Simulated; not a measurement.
# Timings for C6H8S: PBE, CCSD(T) and more

C6H8S (SMILES Cc1ccc(C)s1) has 15 atoms, and is taken here as neutral and with spin multiplicity 1. A run at the CCSD(T)/def2-SVP level (142 basis functions) needed 53 s, on 2 threads of an Arm Neoverse V2. Every run below took under a minute.

Neighbour distances at the start: C–S 1.75 Å, C–C 1.38 to 1.50 Å, C–H 1.10 to 1.11 Å. Geometry optimisations, run with an electronic-structure code.

| Method | Basis | Energy (hartree) | Dipole (D) | Wall time | Hardware |
| --- | --- | --- | --- | --- | --- |
| PBE-D4 | def2-SVP (142 functions) | −630.88294 | 0.18 | 6.5 s | 4 threads, Intel Xeon Platinum 8488C (Sapphire Rapids) |
| r²SCAN-D4 | def2-TZVP (271 functions) | −631.57777 | 0.35 | 20 s | 4 threads, AMD EPYC 9R45 (Zen 5) |
| HF | 6-31G* (125 functions) | −629.36825 | 0.78 | 11 s | 4 threads, Intel Xeon Platinum 8488C (Sapphire Rapids) |
| B3LYP-D4 | def2-TZVP (271 functions) | −631.78663 | 0.35 | 21 s | 4 threads, AMD EPYC 9R45 (Zen 5) |
| PBE0-D4 | def2-TZVP (271 functions) | −631.33170 | 0.35 | 16 s | 8 threads, Intel Xeon 6975P-C (Granite Rapids) |

No ratio to PBE-D4/def2-SVP is drawn for r²SCAN-D4/def2-TZVP, B3LYP-D4/def2-TZVP or PBE0-D4/def2-TZVP, since the runs differ in hardware and settings.

Neighbour distances: C–S 1.75 Å, C–C 1.38 to 1.50 Å, C–H 1.10 to 1.11 Å. Single points, run with an electronic-structure code. Each one ran with 2 threads of an Arm Neoverse V2.

| Method | Basis | Energy (hartree) | Correlation energy (hartree) | Wall time | Notes |
| --- | --- | --- | --- | --- | --- |
| MP2 | def2-TZVPP (340 functions) | −630.64343 | −1.16556 | 20 s | 11 frozen orbitals |
| CCSD(T) | def2-SVP (142 functions) | −630.13504 | −1.04802 | 53 s | 11 frozen orbitals |

No ratio is drawn from the two times, since the runs differ in settings.

The CCSD(T)/def2-SVP run was launched with `dft run input.yaml --threads 2 --pin off --max-ram 5220MiB --events-out events.jsonl --progress --plain --runs-dir runs`.

Each time is the wall time of a single run on a shared host, where other jobs can slow it. The program was a development build of December 2026, and later builds may differ in speed. Unless noted, its times include a search for a lower state from other starts. Results belong to these settings; their convergence is not shown here.
